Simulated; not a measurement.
# The cost of calculations on C2H7BZn

C2H7BZn has 11 atoms, and is taken here as neutral and with spin multiplicity 1. A run at the r²SCAN-D4/def2-SVP level (108 basis functions) needed 2.2 s, on 2 threads of an Arm Neoverse V1. Every run below took under ten seconds.

Neighbour distances: Zn–B 2.04 Å, B–C 1.41 Å, C–H 1.08 to 1.09 Å, B–H 1.17 Å. No bond of normal length joins CH3BZn and CH4, which come within 2.84 Å. Single points, run with an electronic-structure code. Each one ran with 2 threads of an Arm Neoverse V1.

| Method | Basis | Energy (hartree) | Wall time | Notes |
| --- | --- | --- | --- | --- |
| r²SCAN-D4 | def2-SVP (108 functions) | −1884.16120 | 2.2 s | no search from other starts |
| HF | STO-3G (40 functions) | −1860.42011 | 0.78 s |  |

No ratio is drawn from the two times, since the runs differ in settings.

The r²SCAN-D4/def2-SVP run was launched with `dft run input.yaml --threads 2 --pin off --max-ram 4350MiB --events-out events.jsonl --progress --plain --runs-dir runs`.

Each time is the wall time of a single run on a shared host, where other jobs can slow it. The program was a development build of December 2026, and later builds may differ in speed. Unless noted, its times include a search for a lower state from other starts. The results hold for the settings shown, and need not be converged.
